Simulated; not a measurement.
# The cost of calculations on CsO3Cl

The system is a crystal of composition CsO3Cl. A run at the r²SCAN level (5 atoms, 6×6×6 k mesh) took 19 s, on 1 thread of an Arm Neoverse V1. Every run below took under a minute.

Cell: 5 atoms, space group R3m, edges of 4.798 Å, angles of 85.2°, 21.86 Å³ per atom. Single points, computed with an electronic-structure code. Settings: a 6×6×6 k mesh; no spin polarisation. Hardware for each run: 1 thread of an Arm Neoverse V1.
- PBE (plane waves to 420 eV with PAW; started from an earlier run; also bands on a path): 16 s; gap 5.34 eV
- r²SCAN (plane waves to 500 eV with PAW; also forces and stress): 19 s; gap 5.78 eV, pressure −2.6 GPa, largest force 0.675 eV/Å

No cost ratio is given, since the runs differ in settings. The forces show that the atoms are well away from equilibrium.

The r²SCAN run was launched with `dft run input.yaml --threads 1 --pin off --max-ram 2560MiB --backend cpu --events-out ev --progress --plain --runs-dir out`.

Times are wall-clock times, each measured once on a shared host, where other jobs can slow it. The program was a development build of December 2026, and later builds may differ in speed. Gaps are read on the k mesh, which can miss the band edges. The results hold for the settings shown, and need not be converged.
